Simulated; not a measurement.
The cost of calculations on AlNH8O2

AlNH8O2 has 12 atoms, and is taken here as neutral and with spin multiplicity 1. A run at the CCSD(T)/def2-TZVPP level (247 basis functions) needed 2.6 min, on 4 threads of an Intel Xeon at 2.5 GHz. Every run below took under five minutes.

Neighbour distances include: Al–O 1.89 Å, Al–N 1.91 Å, Al–H 1.59 to 1.60 Å, O–H 0.96 to 1.12 Å. No bond of normal length joins AlNH6O and H2O, which come within 1.31 Å. The geometry comes from a search for a transition state. Single points, computed with an electronic-structure code. Each one ran with 4 threads of an Intel Xeon at 2.5 GHz.

Method     Basis                       Energy (hartree)  Correlation energy (hartree)  HOMO–LUMO gap (eV)  Wall time  Notes
BLYP-D4    def2-TZVPP (247 functions)  −452.58225        –                             –                   4.0 s
PBE-D4     def2-TZVPP (247 functions)  −452.25254        –                             –                   3.8 s
B97M-V     def2-TZVPP (247 functions)  −452.50414        –                             –                   11 s
r²SCAN-D4  def2-TZVPP (247 functions)  −452.48965        –                             –                   6.5 s
HF         STO-3G (32 functions)       −445.12299        –                             –                   0.66 s
B3LYP-D4   def2-TZVPP (247 functions)  −452.66534        –                             –                   6.5 s
PBE0-D4    def2-TZVPP (247 functions)  −452.28005        –                             7.91                6.0 s
ωB97M-V    def2-TZVPP (247 functions)  −452.51367        –                             –                   14 s
B2PLYP     def2-TZVPP (247 functions)  −452.35656        –                             –                   13 s       8 frozen orbitals
MP2        def2-QZVPP (481 functions)  −451.84544        −0.92318                      –                   42 s       8 frozen orbitals
RPA@PBE    def2-TZVPP (247 functions)  −452.23003        −1.37542                      –                   13 s       8 frozen orbitals
CCSD(T)    def2-TZVPP (247 functions)  −451.82206        −0.91722                      –                   2.6 min    8 frozen orbitals

At the same numerical settings on the same kind of machine, B2PLYP/def2-TZVPP took about 3.5 times as long as PBE-D4/def2-TZVPP, RPA@PBE/def2-TZVPP about 3.5 times and CCSD(T)/def2-TZVPP about 41 times. No ratio to PBE-D4/def2-TZVPP is drawn for MP2/def2-QZVPP, since the runs differ in settings.

The CCSD(T)/def2-TZVPP run was launched with:
    dft run in.yaml --threads 4 --pin off --events-out ev --progress --plain --max-ram 9574MiB

Each time is the wall time of a single run on a host shared with other jobs, which makes it rough. The program was a development build of December 2026, and later builds may differ in speed. Unless noted, its times include a search for a lower state from other starts. The results hold for the settings shown, and need not be converged.
